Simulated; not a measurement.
# What r²SCAN and PBE0 cost for CH5FO4W

CH5FO4W has 12 atoms, and is taken here as neutral and with spin multiplicity 3, which need not be its ground state. A run at the PBE0/def2-SVPD level (210 basis functions) took 76 s, on 2 threads of an Arm Neoverse V2.

Neighbour distances include: W–F 1.91 Å, W–O 1.69 to 1.91 Å, C–O 1.39 Å, O–H 0.96 Å. Single point, computed with an electronic-structure code. Settings: def2-SVPD (210 functions); unrestricted; core potential. PBE0 took 76 s on 2 threads of an Arm Neoverse V2. Result: energy −508.22382 hartree.

Another geometry was used too. Neighbour distances include: W–F 1.91 Å, W–O 1.70 to 1.92 Å, C–O 1.40 Å, O–H 0.97 Å. Single point, run with an electronic-structure code. Settings: def2-SVP (141 functions); unrestricted; no search from other starts; core potential. r²SCAN-D4 took 9.9 s on 2 threads of an Arm Neoverse V2. Result: energy −508.51292 hartree.

The PBE0/def2-SVPD run was launched with `dft run input.yaml --threads 2 --pin off --max-ram 6090MiB --events-out events.jsonl --progress --plain --runs-dir runs`.

Each time is the wall time of a single run on a shared host, where other jobs can slow it. The program was a development build of December 2026, and later builds may differ in speed. Unless noted, its times include a search for a lower state from other starts. Results belong to these settings; their convergence is not shown here.
